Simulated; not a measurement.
BaHCl: results and run times by method

The system is a crystal of composition BaHCl. A relaxation of cell and atoms at the r²SCAN+rVV10 level (6 atoms, 6×6×6 k mesh) took 2.4 min, on 2 threads of an Arm Neoverse N1. Every run below took under five minutes.

Starting cell: 6 atoms, space group R-3m, edges of 8.414 Å, angles of 33.2°, 26.53 Å³ per atom. Relaxation of cell and atoms, run with an electronic-structure code. Further output: fields on a grid. Settings: plane waves to 500 eV with PAW; a 6×6×6 k mesh; no spin polarisation. r²SCAN+rVV10 took 2.4 min on 2 threads of an Arm Neoverse N1. Result: relaxed volume 27.27 Å³/atom, gap 3.57 eV.

Starting cell: 6 atoms, space group R-3m, edges of 8.123 Å, angles of 33.1°, 23.68 Å³ per atom. Relaxation of cell and atoms, computed with an electronic-structure code. Settings: plane waves to 420 eV with PAW; a 6×6×6 k mesh; no spin polarisation. PBEsol took 35 s on 2 threads of an Arm Neoverse N1. Result: relaxed volume 26.53 Å³/atom, gap 3.19 eV.

The r²SCAN+rVV10 run was launched with:
    dft run input.yaml --threads 2 --pin off --max-ram 2211MiB --backend cpu --events-out ev --progress --plain --runs-dir out

Each time is the wall time of a single run on a host shared with other jobs, which makes it rough. The program was a development build of December 2026, and later builds may differ in speed. Gaps are read on the k mesh, which can miss the band edges. Results belong to these settings; their convergence is not shown here.
